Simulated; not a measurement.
# How long does CCSDT(Q) take for C2HGe?

C2HGe has 4 atoms, and is taken here as neutral and with spin multiplicity 2. A run at the CCSDT(Q)/cc-pVDZ level (60 basis functions) took 84 s, on 1 thread of an Arm Neoverse V1. Every run below took under five minutes.

Neighbour distances: Ge–C 1.90 Å, C–C 1.22 Å, C–H 1.07 Å. Single points, computed with an electronic-structure code.

| Method | Basis | Energy (hartree) | Correlation energy (hartree) | Wall time | Hardware | Notes |
| --- | --- | --- | --- | --- | --- | --- |
| LDA | cc-pVDZ (60 functions) | −2149.78340 | – | 1.8 s | 1 thread, Arm Neoverse V1 | unrestricted |
| PBE | cc-pVDZ (60 functions) | −2153.25532 | – | 2.5 s | 1 thread, Arm Neoverse V1 | unrestricted |
| r²SCAN | cc-pVDZ (60 functions) | −2153.60871 | – | 8.0 s | 1 thread, Arm Neoverse V1 | unrestricted |
| HF | cc-pVDZ (60 functions) | −2151.56211 | – | 2.8 s | 1 thread, Arm Neoverse V1 | unrestricted |
| B3LYP | cc-pVDZ (60 functions) | −2153.71894 | – | 4.1 s | 1 thread, Arm Neoverse V1 | unrestricted |
| PBE0 | cc-pVDZ (60 functions) | −2153.30999 | – | 3.3 s | 1 thread, Arm Neoverse V1 | unrestricted |
| ωB97M-V | cc-pVDZ (60 functions) | −2153.52991 | – | 14 s | 1 thread, Arm Neoverse V1 | unrestricted |
| B2PLYP | cc-pVDZ (60 functions) | −2153.17491 | – | 3.8 s | 1 thread, Arm Neoverse V1 | 16 frozen orbitals; unrestricted |
| MP2 | cc-pVDZ (60 functions) | −2151.87133 | −0.30922 | 3.8 s | 1 thread, Arm Neoverse V1 | 11 frozen orbitals; unrestricted |
| RPA@PBE | cc-pVDZ (60 functions) | −2152.02840 | −0.50280 | 4.0 s | 1 thread, Arm Neoverse V1 | 16 frozen orbitals; unrestricted |
| MRCISD+Q(9,9) | cc-pVDZ (60 functions) | −2151.90165 | – | 17 s | 1 thread, Arm Neoverse V1 | frozen core; restricted open-shell |
| CCSD(T) | cc-pVDZ (60 functions) | −2151.90152 | −0.33940 | 13 s | 1 thread, Arm Neoverse V1 | 16 frozen orbitals; unrestricted |
| CCSD(T) | cc-pVTZ (117 functions) | −2152.05946 | −0.40487 | 6.5 s | 1 × NVIDIA H100 + 2 threads, AMD EPYC 7R13 (Zen 3) | 16 frozen orbitals; unrestricted |
| CCSDT | 6-31G (49 functions) | −2151.46361 | −0.23822 | 12 s | 1 thread, Arm Neoverse V1 | 16 frozen orbitals; restricted open-shell |
| CCSDT(Q) | cc-pVDZ (60 functions) | −2151.90399 | −0.34187 | 84 s | 1 thread, Arm Neoverse V1 | 16 frozen orbitals; unrestricted |

No ratio to PBE/cc-pVDZ is drawn for the higher levels, because of different hardware or settings or searches for a lower state. CCSDT(Q)/cc-pVDZ lies 2.47 millihartree below CCSD(T)/cc-pVDZ.

The CCSDT(Q)/cc-pVDZ run was launched with `dft run in.yaml --threads 1 --pin off --events-out ev --progress --plain --max-ram 2393MiB`.

Each time is the wall time of a single run on a host shared with other jobs, which makes it rough. Other jobs may have used the GPU too. The program was a development build of December 2026, and later builds may differ in speed. Unless noted, its times include a search for a lower state from other starts. Results belong to these settings; their convergence is not shown here.
